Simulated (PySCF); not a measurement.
# Au2F3: results and run times by method

Au2F3 has 5 atoms, and is taken here with a charge of −1 and with spin multiplicity 1. A run at the CAM-B3LYP level (106 basis functions) finished in 5.4 s in PySCF, on 2 threads of an Arm Neoverse V2, building on an earlier run. Every run below took under ten seconds.

Neighbour distances: Au–F 1.94 to 2.04 Å. Single points with forces, computed with PySCF 2.14.0. Settings: Au def2-SVP with ECP60, F def2-SVP (106 functions); density fitting; started from an earlier run. Each one ran with 2 threads of an Arm Neoverse V2.
- PBE: 4.0 s; energy −570.69076 hartree, HOMO–LUMO gap 3.37 eV
- revPBE: 4.0 s; energy −570.95020 hartree, HOMO–LUMO gap 3.42 eV
- HF: 2.5 s; energy −567.73413 hartree, HOMO–LUMO gap 12.29 eV
- CAM-B3LYP: 5.4 s; energy −570.72536 hartree, HOMO–LUMO gap 8.44 eV

No ratio to PBE is drawn for CAM-B3LYP, because of a start from an earlier run.

The CAM-B3LYP run was launched with `OMP_NUM_THREADS=2 python run.py`.

Each time is the wall time of a single run on a shared host, where other jobs can slow it. The results hold for the settings shown, and need not be converged.
